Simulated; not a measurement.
# What r²SCAN and CCSD(T) cost for C5H3FO2S

C5H3FO2S (SMILES O=COc1cc(F)cs1) has 12 atoms, and is taken here as neutral and with spin multiplicity 1. A run at the CCSD(T)/def2-SVP level (145 basis functions) took 47 s, on 4 threads of an Arm Neoverse V1. Every run below took under a minute.

Neighbour distances include: C–S 1.72 to 1.73 Å, C–F 1.32 Å, C–O 1.19 to 1.36 Å, C–C 1.36 to 1.42 Å. Single points, computed with an electronic-structure code. Each run used 4 threads of an Arm Neoverse V1.

| Method | Basis | Energy (hartree) | Correlation energy (hartree) | Wall time | Notes |
| --- | --- | --- | --- | --- | --- |
| MP2 | def2-TZVPP (332 functions) | −839.58629 | −1.65201 | 12 s | 13 frozen orbitals |
| CCSD(T) | def2-SVP (145 functions) | −838.66722 | −1.39683 | 47 s | 13 frozen orbitals |

No cost ratio is given, since the runs differ in settings.

Another geometry was used too. Neighbour distances include: C–S 1.72 to 1.74 Å, C–F 1.34 Å, C–O 1.19 to 1.37 Å, C–C 1.36 to 1.42 Å. Single point, run with an electronic-structure code. Settings: def2-SVP (145 functions); no search from other starts. r²SCAN-D4 took 2.1 s on 4 threads of an Arm Neoverse V1. Result: energy −840.08625 hartree.

The CCSD(T)/def2-SVP run was launched with `dft run input.yaml --threads 4 --pin off --max-ram 7830MiB --events-out events.jsonl --progress --plain --runs-dir runs`.

Each time is the wall time of a single run on a shared host, where other jobs can slow it. The program was a development build of December 2026, and later builds may differ in speed. Unless noted, its times include a search for a lower state from other starts. The results hold for the settings shown, and need not be converged.
